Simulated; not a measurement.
# The cost of calculations on CuGeNH2O

CuGeNH2O has 6 atoms, and is taken here as neutral and with spin multiplicity 1. A run at the r²SCAN-D4/def2-SVP level (101 basis functions) finished in 1.8 s, on 2 threads of an Arm Neoverse V2. Every run below took under ten seconds.

Neighbour distances: Ge–N 1.65 Å, Cu–N 1.78 Å, O–H 0.96 to 0.97 Å. No bond of normal length joins CuGeN and H2O, which come within 2.14 Å. Single points, computed with an electronic-structure code. Each one ran with 2 threads of an Arm Neoverse V2.

| Method | Basis | Energy (hartree) | Wall time | Notes |
| --- | --- | --- | --- | --- |
| r²SCAN-D4 | def2-SVP (101 functions) | −3847.98427 | 1.8 s | no search from other starts |
| HF | STO-3G (48 functions) | −3800.80868 | 2.4 s |  |

No cost ratio is given, since the runs differ in settings.

The r²SCAN-D4/def2-SVP run was launched with `dft run input.yaml --threads 2 --pin off --max-ram 4350MiB --events-out events.jsonl --progress --plain --runs-dir runs`.

Times are wall-clock times, each measured once on a host shared with other jobs, which makes it rough. The times of the program are those of a development build of December 2026. Unless noted, its times include a search for a lower state from other starts. Results belong to these settings; their convergence is not shown here.
